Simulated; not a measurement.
# The cost of calculations on GaBr

GaBr has 2 atoms, and is taken here as neutral and with spin multiplicity 5, which need not be its ground state. A run at the CCSDT(Q)/aug-cc-pVDZ level (72 basis functions) took 86 s, on 1 thread of an Arm Neoverse N1.

Neighbour distances: Ga–Br 2.42 Å. Single points, computed with an electronic-structure code. Settings: aug-cc-pVDZ (72 functions); unrestricted. Each one ran with 1 thread of an Arm Neoverse N1.

| Method | Energy (hartree) | Correlation energy (hartree) | Dipole (D) | Wall time | Notes |
| --- | --- | --- | --- | --- | --- |
| LDA | −4492.10151 | – | – | 8.5 s |  |
| PBE | −4498.03022 | – | – | 14 s |  |
| r²SCAN | −4498.68854 | – | 3.33 | 21 s | also forces |
| HF | −4495.44225 | – | – | 9.5 s |  |
| B3LYP | −4498.78259 | – | – | 9.5 s |  |
| CAM-B3LYP | −4498.94727 | – | – | 9.5 s |  |
| ωB97M-V | −4498.46444 | – | 3.41 | 35 s | also forces |
| B2PLYP | −4497.86661 | – | – | 11 s | 28 frozen orbitals |
| RPA@PBE | −4495.65014 | −0.24170 | – | 27 s | 28 frozen orbitals |
| CCSD(T) | −4495.58188 | −0.13964 | – | 39 s | 28 frozen orbitals; also forces |
| CCSDT(Q) | −4495.58268 | −0.14043 | – | 86 s | 28 frozen orbitals |

No ratio to PBE is drawn for the higher levels, because of different settings or searches for a lower state. CCSDT(Q) lies 0.80 millihartree below CCSD(T). A busy host probably lengthened the run of HF.

The CCSDT(Q) run was launched with `dft run in.yaml --threads 1 --pin off --events-out ev --progress --plain --max-ram 2393MiB`.

Times are wall-clock times, each measured once on a host shared with other jobs, which makes it rough. The program was a development build of December 2026, and later builds may differ in speed. Unless noted, its times include a search for a lower state from other starts. Results belong to these settings; their convergence is not shown here.
